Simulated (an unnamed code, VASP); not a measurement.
K2ICl: results and run times by method

The system is a crystal of composition K2ICl. A run at the G₀W₀@PBE level (4 atoms, 4×4×4 k mesh) finished in 9.8 min in the unnamed code, on 2 threads of an Intel Xeon at 2.5 GHz (Skylake/Cascade Lake).

Cell: 4 atoms, space group R-3m, edges of 8.227 Å, angles of 33.3°, 37.37 Å³ per atom. Single points, run with the unnamed code. Settings: no spin polarisation.

Method    Basis        k mesh  Gap (eV)  Pressure (GPa)  Largest force (eV/Å)  Wall time  Hardware                                                 Notes
PBE       PAW, 420 eV  4×4×4   3.81      0.6             0.019                 2.0 s      4 threads, Arm Neoverse N1                               also forces and stress
r²SCAN    PAW, 500 eV  6×6×6   4.38      0.0             0.005                 8.5 s      2 threads, Arm Neoverse V1                               also forces and stress
HSE06     PAW, 420 eV  4×4×4   4.82      0.4             0.021                 59 s       4 threads, Arm Neoverse N1                               also forces and stress
G₀W₀@PBE  PAW, 420 eV  4×4×4   5.92      –               –                     9.8 min    2 threads, Intel Xeon at 2.5 GHz (Skylake/Cascade Lake)  242 empty bands; screening to 80 eV; contour deformation

At the same numerical settings on the same kind of machine, HSE06 took about 30 times as long as PBE. No ratio to PBE is drawn for r²SCAN or G₀W₀@PBE, since the runs differ in hardware and settings. From PBE to HSE06 the gap goes from 3.81 to 4.82 eV. The 5.92 eV of G₀W₀@PBE is a quasiparticle gap; its starting point has 3.81 eV.

The cell is the same as above. Single points with forces and stress, computed with VASP 6.6.1. Settings: no spin polarisation.

Method  Basis                      k mesh  Gap (eV)  Pressure (GPa)  Largest force (eV/Å)  Hardware                                               Notes
PBE     PAW (Cl, I, K_sv), 520 eV  6×6×6   3.81      0.6             0.018                 1 MPI rank, Intel Xeon Platinum 8259CL (Cascade Lake)  also fields on a grid
r²SCAN  PAW (Cl, I, K_sv), 520 eV  6×6×6   4.38      0.0             0.003                 1 MPI rank, Intel Xeon Platinum 8259CL (Cascade Lake)  also fields on a grid
HSE06   PAW (Cl, I, K_sv), 400 eV  4×4×4   4.82      0.4             0.024                 1 MPI rank, AMD EPYC (Zen 5)

The gap is 0.57 eV wider with r²SCAN than with PBE.

The G₀W₀@PBE run was launched with:
    dft run input.yaml --threads 2 --pin off --max-ram 3686MiB --backend cpu --events-out ev --progress --plain --runs-dir out

Each time is the wall time of a single run on a shared host, where other jobs can slow it. The unnamed code was a development build of December 2026, and later builds may differ in speed. Gaps are read on the k mesh, which can miss the band edges. The results hold for the settings shown, and need not be converged.
